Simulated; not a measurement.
# How long does r²SCAN take for C5H7BrO?

C5H7BrO (SMILES CC(C)=C(Br)C=O) has 14 atoms, and is taken here as neutral and with spin multiplicity 1. A run at the r²SCAN-D4/def2-SVP level (151 basis functions) needed 2.5 s, on 4 threads of an Arm Neoverse V1. Every run below took under ten seconds.

Neighbour distances: C–Br 1.92 Å, C–O 1.21 Å, C–C 1.35 to 1.49 Å, C–H 1.09 to 1.11 Å. Single points, run with an electronic-structure code. Each run used 4 threads of an Arm Neoverse V1.
- r²SCAN-D4 (def2-SVP, 151 functions; no search from other starts): 2.5 s; energy −2843.42836 hartree
- HF (STO-3G, 55 functions): 0.28 s; energy −2809.55957 hartree

No ratio is drawn from the two times, since the runs differ in settings.

The r²SCAN-D4/def2-SVP run was launched with `dft run input.yaml --threads 4 --pin off --max-ram 7830MiB --events-out events.jsonl --progress --plain --runs-dir runs`.

Times are wall-clock times, each measured once on a host shared with other jobs, which makes it rough. The program was a development build of December 2026, and later builds may differ in speed. Unless noted, its times include a search for a lower state from other starts. The results hold for the settings shown, and need not be converged.
